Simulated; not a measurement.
# What PBE and PBE0 cost for Si3Se3

Si3Se3 has 6 atoms, and is taken here as neutral and with spin multiplicity 1. A run at the PBE0-D4/def2-TZVPD level (300 basis functions) needed 13 s, on 4 threads of an Arm Neoverse V2. Every run below took under a minute.

Neighbour distances: Si–Se 2.17 to 2.35 Å, Si–Si 2.34 Å. Single points, computed with an electronic-structure code. Settings: def2-TZVPD (300 functions); no search from other starts. Each one ran with 4 threads of an Arm Neoverse V2.

| Method | Energy (hartree) | HOMO–LUMO gap (eV) | Wall time | Notes |
| --- | --- | --- | --- | --- |
| PBE-D4 | −8071.77691 | 0.71 | 6.0 s | started from an earlier run |
| PBE0-D4 | −8072.06222 | 2.26 | 13 s |  |
| r²SCAN0-D4 | −8073.10891 | 2.35 | 18 s | started from an earlier run |

No ratio to PBE-D4 is drawn for PBE0-D4 or r²SCAN0-D4, because of different settings or a start from an earlier run.

The PBE0-D4 run was launched with `dft run in.yaml --threads 4 --pin off --events-out ev --progress --plain --max-ram 4787MiB`.

Times are wall-clock times, each measured once on a host shared with other jobs, which makes it rough. The program was a development build of December 2026, and later builds may differ in speed. The results hold for the settings shown, and need not be converged.
